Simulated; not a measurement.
# What HF and r²SCAN cost for C3H9GaO

C3H9GaO (SMILES C[CH](C)[GaH][OH]) has 14 atoms, and is taken here as neutral and with spin multiplicity 1. A run at the r²SCAN-D4/def2-SVP level (133 basis functions) took 1.4 s, on 2 threads of an Intel Xeon 6975P-C (Granite Rapids).

Neighbour distances include: Ga–O 1.71 Å, Ga–C 2.08 Å, C–C 1.53 Å, Ga–H 1.57 Å. Single points, computed with an electronic-structure code. Each run used 2 threads of an Intel Xeon 6975P-C (Granite Rapids).
- r²SCAN-D4 (def2-SVP, 133 functions; no search from other starts): 1.4 s; energy −2119.30426 hartree
- HF (STO-3G, 47 functions): 0.22 s; energy −2092.17123 hartree

No cost ratio is given, since the runs differ in settings.

The r²SCAN-D4/def2-SVP run was launched with `dft run input.yaml --threads 2 --pin off --max-ram 4350MiB --events-out events.jsonl --progress --plain --runs-dir runs`.

Each time is the wall time of a single run on a host shared with other jobs, which makes it rough. The program was a development build of December 2026, and later builds may differ in speed. Unless noted, its times include a search for a lower state from other starts. The results hold for the settings shown, and need not be converged.
